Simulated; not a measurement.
# In7N7H20 at 2 levels of theory: results, times and hardware

In7N7H20 has 34 atoms, and is taken here with a charge of +1 and with spin multiplicity 2. A run at the PBE0-D4/def2-TZVP level (687 basis functions) needed 15 s, on one NVIDIA H100 GPU and 2 threads of an AMD EPYC 7R13 (Zen 3). Every run below took under a minute.

Neighbour distances: In–N 2.15 to 2.32 Å, In–H 1.74 to 1.75 Å, N–H 1.03 to 1.04 Å. Single points, computed with an electronic-structure code. Settings: def2-TZVP (687 functions); unrestricted; no search from other starts; density fitting; core potential. Each run used one NVIDIA H100 GPU and 2 threads of an AMD EPYC 7R13 (Zen 3).

| Method | Energy (hartree) | Wall time | Notes |
| --- | --- | --- | --- |
| PBE-D4 | −1725.90764 | 11 s | started from an earlier run |
| PBE0-D4 | −1725.90394 | 15 s |  |

No ratio is drawn from the two times, since the runs differ in settings.

The PBE0-D4 run was launched with `dft run in.yaml --threads 2 --pin off --events-out ev --progress --plain --max-ram 32768MiB --backend cuda --devices 0, --max-vram 18GiB`.

Times are wall-clock times, each measured once on a host shared with other jobs, which makes it rough. Other jobs may have used the GPU too. The program was a development build of December 2026, and later builds may differ in speed. Results belong to these settings; their convergence is not shown here.
